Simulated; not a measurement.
The cost of calculations on Y5Sc3O12

The system is a periodic cell of composition Y5Sc3O12. A run at the HSE06 level (80 atoms, 1×1×1 shifted k mesh) needed 47 s, on one NVIDIA H100 GPU and 4 threads of an AMD EPYC 7R13 (Zen 3). Every run below took under a minute.

Cell: 80 atoms, space group P1, edges of 10.263 Å, angles of 90°, 13.51 Å³ per atom. Single point with forces, populations, fields on a grid and analysis of states, run with an electronic-structure code. Settings: plane waves to 420 eV with PAW; a 1×1×1 shifted k mesh; no spin polarisation; symmetry off. HSE06 took 47 s on one NVIDIA H100 GPU and 4 threads of an AMD EPYC 7R13 (Zen 3). Result: gap 6.13 eV, largest force 0.065 eV/Å.

Starting cell: 80 atoms, space group P1, edges of 10.257 Å, angles of 90°, 13.49 Å³ per atom. Relaxation of the atoms and part of the cell, computed with an electronic-structure code. Further output: populations. Settings: plane waves to 420 eV with PAW; a 1×1×1 shifted k mesh; no spin polarisation; symmetry off. PBEsol took 32 s on one NVIDIA H100 GPU and 4 threads of an AMD EPYC 7R13 (Zen 3). Result: relaxed volume 13.51 Å³/atom, gap 4.36 eV.

The HSE06 run was launched with:
    dft run in.yaml --threads 4 --pin off --max-ram 42750MiB --runs-dir r --events-out ev --progress --plain --backend cuda --devices 0, --max-vram 37GiB

Times are wall-clock times, each measured once on a host shared with other jobs, which makes it rough. Other jobs may have used the GPU too. The times of the program are those of a development build of December 2026. Gaps are read on the k mesh, which can miss the band edges. Results belong to these settings; their convergence is not shown here.
